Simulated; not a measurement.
# Timings for C2H7BOSi: RPBE and CAM-B3LYP

C2H7BOSi has 12 atoms, and is taken here with a charge of −1 and with spin multiplicity 2. A run at the CAM-B3LYP/def2-TZVPD level (257 basis functions) took 13 s, on 4 threads of an Arm Neoverse V1. Every run below took under a minute.

Neighbour distances include: Si–C 1.89 Å, C–O 1.45 to 1.46 Å, B–C 1.55 to 1.57 Å, Si–H 1.48 to 1.49 Å. Single point with forces, run with an electronic-structure code. Settings: aug-cc-pVDZ (182 functions); unrestricted. RPBE took 15 s on 4 threads of an Arm Neoverse V1. Result: energy −469.91961 hartree.

Another geometry was used too. Neighbour distances include: Si–C 1.92 Å, C–O 1.42 Å, B–C 1.51 to 1.59 Å, Si–H 1.43 to 1.58 Å. The geometry need not be a minimum. Single point, computed with an electronic-structure code. Settings: def2-TZVPD (257 functions); unrestricted; density fitting. CAM-B3LYP took 13 s on 4 threads of an Arm Neoverse V1. Result: energy −469.89151 hartree.

The CAM-B3LYP/def2-TZVPD run was launched with `dft run in.yaml --threads 4 --pin off --events-out ev --progress --plain --max-ram 10444MiB`.

Times are wall-clock times, each measured once on a host shared with other jobs, which makes it rough. The program was a development build of December 2026, and later builds may differ in speed. Unless noted, its times include a search for a lower state from other starts. Results belong to these settings; their convergence is not shown here.
